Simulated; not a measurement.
# What HF and CCSD(T) cost for GaAlGe

GaAlGe has 3 atoms, and is taken here with a charge of +1 and with spin multiplicity 2. A run at the CCSD(T)/cc-pVDZ level (72 basis functions) needed 2.0 min, on 1 thread of an Arm Neoverse V1. Every run below took under five minutes.

Neighbour distances: Ga–Ge 2.46 Å, Al–Ge 2.46 Å, Ga–Al 2.43 Å. Single points, computed with an electronic-structure code. Settings: cc-pVDZ (72 functions). Each one ran with 1 thread of an Arm Neoverse V1.
- HF (unrestricted): 37 s; energy −4240.19576 hartree
- CCSD(T) (33 frozen orbitals; restricted open-shell; also forces): 2.0 min; energy −4240.38227 hartree, correlation energy −0.21530 hartree

No ratio is drawn from the two times, since the runs differ in settings. ⟨S²⟩ of the unrestricted determinant reaches 1.88, against 0.75 for a pure spin state.

The CCSD(T) run was launched with `dft run in.yaml --threads 1 --pin off --events-out ev --progress --plain --max-ram 2393MiB`.

Times are wall-clock times, each measured once on a shared host, where other jobs can slow it. The program was a development build of December 2026, and later builds may differ in speed. Unless noted, its times include a search for a lower state from other starts. The results hold for the settings shown, and need not be converged.
